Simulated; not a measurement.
# Si17N24: results and run times by method

The system is a supercell of composition Si17N24. A run at the HSE06 level (41 atoms, 1×1×1 shifted k mesh) finished in 15 s, on one NVIDIA H100 GPU and 2 threads of an AMD EPYC 7R13 (Zen 3).

Cell: 41 atoms, edges of 7.625, 7.625 and 8.731 Å, angles of 90°, 90° and 120°, 10.72 Å³ per atom. Single points with forces, populations and analysis of states, computed with an electronic-structure code. Settings: a 1×1×1 shifted k mesh; no spin polarisation; symmetry off. Hardware for each run: one NVIDIA H100 GPU and 2 threads of an AMD EPYC 7R13 (Zen 3).
- LDA (plane waves to 420 eV with PAW): 2.8 s; gap 0.09 eV, largest force 0.279 eV/Å
- PBE (plane waves to 420 eV with PAW): 2.4 s; gap 0.09 eV, largest force 0.060 eV/Å
- r²SCAN (plane waves to 500 eV with PAW): 4.5 s; gap 0.10 eV, largest force 0.316 eV/Å
- HSE06 (plane waves to 420 eV with PAW): 15 s; gap 0.70 eV, largest force 0.891 eV/Å

No ratio to PBE is drawn for r²SCAN or HSE06, because of different settings or a GPU on a shared host. The gap is 0.61 eV wider with HSE06 than with PBE. At one k point in this cell, the results of HSE06 may be off.

The HSE06 run was launched with `dft run in.yaml --threads 2 --pin off --max-ram 20900MiB --runs-dir r --events-out ev --progress --plain --backend cuda --devices 0, --max-vram 18GiB`.

Each time is the wall time of a single run on a shared host, where other jobs can slow it. Other jobs may have used the GPU too. The program was a development build of December 2026, and later builds may differ in speed. Gaps lie between the cell's highest filled and lowest empty level on the k mesh. The 1×1×1 mesh is coarse, and a denser one would cost more. The results hold for the settings shown, and need not be converged.
